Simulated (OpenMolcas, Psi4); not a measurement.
C3H3F: results and run times by method

C3H3F (SMILES C=C[C]F) has 7 atoms, and is taken here as neutral and with spin multiplicity 3, which need not be its ground state. A run at the MP3/aug-cc-pVDZ level (119 basis functions) took 49 s in Psi4, on 1 thread of an Intel Xeon at 2.6 GHz (Ice Lake).

Neighbour distances: C–F 1.32 Å, C–C 1.35 to 1.38 Å, C–H 1.07 to 1.08 Å. Single points, run with Psi4 1.11. Settings: aug-cc-pVDZ (119 functions); unrestricted.

Method      Energy (hartree)  Correlation energy (hartree)  Dipole (D)  Wall time  Hardware                                               Notes
PBE         −215.59167        –                             0.98        69 s       1 thread, Intel Xeon Platinum 8259CL (Cascade Lake)
HF          −214.70410        –                             1.58        24 s       1 thread, Intel Xeon Platinum 8259CL (Cascade Lake)    also forces
B3LYP       −215.84058        –                             1.13        57 s       1 thread, Intel Xeon Platinum 8488C (Sapphire Rapids)  also forces
BHLYP       −215.73176        –                             1.32        59 s       1 thread, Intel Xeon Platinum 8488C (Sapphire Rapids)  also forces
DSD-PBEP86  −215.42780        –                             –           57 s       1 thread, Intel Xeon at 2.6 GHz (Ice Lake)             4 frozen orbitals; density fitting for correlation
MP2         −215.24716        −0.54306                      –           23 s       1 thread, Intel Xeon Platinum 8259CL (Cascade Lake)    4 frozen orbitals
MP3         −215.27547        −0.57138                      –           49 s       1 thread, Intel Xeon at 2.6 GHz (Ice Lake)             4 frozen orbitals

No ratio to PBE is drawn for the higher levels, since the runs differ in hardware or settings. ⟨S²⟩ of the unrestricted determinant reaches 2.21, against 2.00 for a pure spin state.

The geometry is the same as above. Single points with forces, run with OpenMolcas 26.06. Settings: unrestricted. Hardware for each run: 1 thread of an Intel Xeon 6975P-C (Granite Rapids).

Method  Basis                    Energy (hartree)  Dipole (D)
PBE     def2-SVP (71 functions)  −215.40227        0.82
r²SCAN  6-31G* (62 functions)    −215.69752        0.96
HF      def2-SVP (71 functions)  −214.51187        1.58
PBE0    def2-SVP (71 functions)  −215.41497        1.05

At the same numerical settings on the same kind of machine, PBE0/def2-SVP took about as long as PBE/def2-SVP. No ratio to PBE/def2-SVP is drawn for r²SCAN/6-31G*, since the runs differ in settings. ⟨S²⟩ of the unrestricted determinant reaches 2.22, against 2.00 for a pure spin state.

The MP3/aug-cc-pVDZ run was launched with:
    python c3h3f.py

Each time is the wall time of a single run on a host shared with other jobs, which makes it rough. The results hold for the settings shown, and need not be converged.
